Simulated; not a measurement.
# Pt2Si2 at 8 levels of theory: results, times and hardware

Pt2Si2 has 4 atoms, and is taken here as neutral and with spin multiplicity 1. A run at the CCSD(T)/def2-TZVP level (154 basis functions) needed 61 s, on 4 threads of an Arm Neoverse V2, building on an earlier run. Every run below took under five minutes.

Neighbour distances: Pt–Pt 3.33 Å, Pt–Si 2.26 Å, Si–Si 2.76 Å. Single points, run with an electronic-structure code. Settings: def2-TZVP (154 functions); no search from other starts; core potential; started from an earlier run. Each run used 4 threads of an Arm Neoverse V2.

| Method | Energy (hartree) | Correlation energy (hartree) | HOMO–LUMO gap (eV) | Wall time | Notes |
| --- | --- | --- | --- | --- | --- |
| LDA | −815.19859 | – | 1.07 | 0.80 s |  |
| PBE-D4 | −817.62173 | – | 1.05 | 1.5 s |  |
| r²SCAN-D4 | −817.84816 | – | 1.17 | 3.7 s |  |
| B3LYP-D4 | −817.91100 | – | 2.16 | 2.1 s |  |
| r²SCANh-D4 | −817.78216 | – | 1.69 | 3.9 s |  |
| ωB97M-V | −817.53723 | – | 5.89 | 7.0 s |  |
| RPA@PBE | −816.20975 | −1.57958 | – | 4.2 s | 10 frozen orbitals |
| CCSD(T) | −815.88045 | −1.16542 | – | 61 s | 10 frozen orbitals |

No ratio to PBE-D4 is drawn for the higher levels, because of a start from an earlier run. The T1 diagnostic reaches 0.046, so coupled cluster is less dependable here than usual.

The CCSD(T) run was launched with `dft run in.yaml --threads 4 --pin off --events-out ev --progress --plain --max-ram 3916MiB`.

Times are wall-clock times, each measured once on a shared host, where other jobs can slow it. The program was a development build of December 2026, and later builds may differ in speed. The results hold for the settings shown, and need not be converged.
